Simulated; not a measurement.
# Timings for CuSi11N16H: PBE, HSE06 and more

The system is a supercell of composition CuSi11N16H. A run at the HSE06 level (29 atoms, 1×1×1 shifted k mesh) finished in 15 s, on 8 threads of an Intel Xeon Platinum 8488C (Sapphire Rapids), building on an earlier run. Every run below took under a minute.

Cell: 29 atoms, edges of 7.663, 7.663 and 5.852 Å, angles of 90°, 90° and 120°, 10.26 Å³ per atom. Single points with forces, run with an electronic-structure code. Settings: a 1×1×1 shifted k mesh; no spin polarisation. Each run used 8 threads of an Intel Xeon Platinum 8488C (Sapphire Rapids).

| Method | Basis | Gap (eV) | Largest force (eV/Å) | Wall time | Notes |
| --- | --- | --- | --- | --- | --- |
| LDA | PAW (an earlier set), 420 eV | 0.26 | 0.322 | 2.0 s |  |
| PBE | PAW (an earlier set), 550 eV | 0.28 | 0.011 | 2.8 s |  |
| r²SCAN | PAW (an earlier set), 500 eV | 0.34 | 0.337 | 3.8 s |  |
| HSE06 | PAW (an earlier set), 420 eV | 1.76 | 0.351 | 15 s | started from an earlier run; also populations and analysis of states |

No ratio to PBE is drawn for r²SCAN or HSE06, since the runs differ in settings. The gap is 1.50 eV wider with HSE06 than with LDA.

The HSE06 run was launched with `dft run input.yaml --threads 8 --pin off --max-ram 19783MiB --backend cpu --events-out ev --progress --plain --runs-dir out`.

Each time is the wall time of a single run on a host shared with other jobs, which makes it rough. The times of the program are those of a development build of December 2026. Gaps lie between the cell's highest filled and lowest empty level on the k mesh. The 1×1×1 mesh is coarse, and a denser one would cost more. Results belong to these settings; their convergence is not shown here.
